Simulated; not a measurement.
# Timings for Zn9H24O9: PBE, PBE0 and more

Zn9H24O9 has 42 atoms, and is taken here as neutral and with spin multiplicity 1. A run at the PBE0-D4/def2-SVP level (525 basis functions) finished in 7.0 s, on one NVIDIA H100 GPU and 2 threads of an AMD EPYC 7R13 (Zen 3), building on an earlier run. Every run below took under ten seconds.

Neighbour distances: Zn–Zn 2.68 Å, Zn–O 1.96 to 2.25 Å, Zn–H 1.54 to 1.87 Å, O–H 0.97 to 1.11 Å. Single points, computed with an electronic-structure code. Settings: def2-SVP (525 functions); no search from other starts; density fitting; started from an earlier run. Each run used one NVIDIA H100 GPU and 2 threads of an AMD EPYC 7R13 (Zen 3).

| Method | Energy (hartree) | HOMO–LUMO gap (eV) | Dipole (D) | Wall time | Notes |
| --- | --- | --- | --- | --- | --- |
| PBE-D4 | −16700.30366 | 4.07 | 1.43 | 6.5 s | also forces |
| r²SCAN-D4 | −16703.10644 | 4.66 | 1.59 | 9.0 s | also forces |
| PBE0-D4 | −16700.57751 | 6.21 | – | 7.0 s |  |

No ratio to PBE-D4 is drawn for r²SCAN-D4 or PBE0-D4, because of different settings or a start from an earlier run.

The PBE0-D4 run was launched with `dft run in.yaml --threads 2 --pin off --events-out ev --progress --plain --max-ram 32768MiB --backend cuda --devices 0, --max-vram 18GiB`.

Each time is the wall time of a single run on a shared host, where other jobs can slow it. Other jobs may have used the GPU too. The program was a development build of December 2026, and later builds may differ in speed. Results belong to these settings; their convergence is not shown here.
